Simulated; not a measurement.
# The cost of calculations on C5H8GaN

C5H8GaN has 15 atoms, and is taken here as neutral and with spin multiplicity 1. A run at the r²SCAN-D4/def2-SVP level (156 basis functions) took 2.5 s, on 4 threads of an Arm Neoverse V1. Every run below took under ten seconds.

Neighbour distances include: Ga–N 2.36 Å, Ga–C 2.02 to 2.21 Å, C–N 1.17 Å, C–C 1.33 to 1.47 Å. Single points, run with an electronic-structure code. Each run used 4 threads of an Arm Neoverse V1.
- r²SCAN-D4 (def2-SVP, 156 functions; no search from other starts): 2.5 s; energy −2174.30571 hartree
- HF (STO-3G, 56 functions): 0.32 s; energy −2146.20650 hartree

No cost ratio is given, since the runs differ in settings.

The r²SCAN-D4/def2-SVP run was launched with `dft run input.yaml --threads 4 --pin off --max-ram 7830MiB --events-out events.jsonl --progress --plain --runs-dir runs`.

Times are wall-clock times, each measured once on a shared host, where other jobs can slow it. The times of the program are those of a development build of December 2026. Unless noted, its times include a search for a lower state from other starts. Results belong to these settings; their convergence is not shown here.
